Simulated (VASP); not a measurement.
# How long does r²SCAN take for Mg8F15?

The system is a supercell of composition Mg8F15. A run at the r²SCAN level (23 atoms, 3×3×3 k mesh) finished in 28 min in VASP, with 1 MPI rank on an AMD EPYC 7R13 (Zen 3).

Cell: 23 atoms, edges of 7.089 Å, angles of 60°, 10.95 Å³ per atom. Single points with forces, stress and populations, computed with VASP 6.6.1. Settings: a 3×3×3 k mesh; spin-polarised.
- PBE (plane waves to 520 eV with PAW (F, Mg); also fields on a grid): 9.0 min with 1 MPI rank on an AMD EPYC (Zen 3); gap 0.34 eV, pressure −0.2 GPa, largest force 0.028 eV/Å, net moment 1.00 μB
- r²SCAN (plane waves to 580 eV with PAW (F, Mg); also field gradients): 28 min with 1 MPI rank on an AMD EPYC 7R13 (Zen 3); gap 0.79 eV, pressure −5.4 GPa, largest force 0.068 eV/Å, net moment 1.00 μB

No ratio is drawn from the two times, since the runs differ in hardware and settings. The time of r²SCAN includes a first step with PBE, which took 6.7 min. A busy host probably lengthened the run of r²SCAN.

Each step of the r²SCAN run was launched with `mpirun -np 1 vasp_std > vasp.out`.

Each time is the wall time of a single run on a shared host, where other jobs can slow it. Gaps lie between the cell's highest filled and lowest empty level on the k mesh. Results belong to these settings; their convergence is not shown here.
